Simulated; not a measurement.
# Timings for LiB31As31: r²SCAN and HSE06

The system is a supercell of composition LiB31As31 with a charge of +1 per cell. A run at the HSE06 level (63 atoms, 1×1×1 shifted k mesh) took 32 s, on one NVIDIA H100 GPU and 4 threads of an AMD EPYC 7R13 (Zen 3). Every run below took under a minute.

Cell: 63 atoms, edges of 9.536 Å, angles of 90°, 13.76 Å³ per atom. Single points with forces, populations and analysis of states, computed with an electronic-structure code. Settings: a 1×1×1 shifted k mesh; no spin polarisation; symmetry off. Each one ran with one NVIDIA H100 GPU and 4 threads of an AMD EPYC 7R13 (Zen 3).

| Method | Basis | Gap (eV) | Largest force (eV/Å) | Wall time |
| --- | --- | --- | --- | --- |
| r²SCAN | PAW, 500 eV | 0.29 | 0.079 | 7.0 s |
| HSE06 | PAW, 420 eV | – | 0.128 | 32 s |

No ratio is drawn from the two times, since the runs differ in settings. At one k point in this cell, the results of HSE06 may be off.

The HSE06 run was launched with `dft run in.yaml --threads 4 --pin off --max-ram 42750MiB --runs-dir r --events-out ev --progress --plain --backend cuda --devices 0, --max-vram 37GiB`.

Times are wall-clock times, each measured once on a shared host, where other jobs can slow it. Other jobs may have used the GPU too. The program was a development build of December 2026, and later builds may differ in speed. Gaps lie between the cell's highest filled and lowest empty level on the k mesh. Results belong to these settings; their convergence is not shown here.
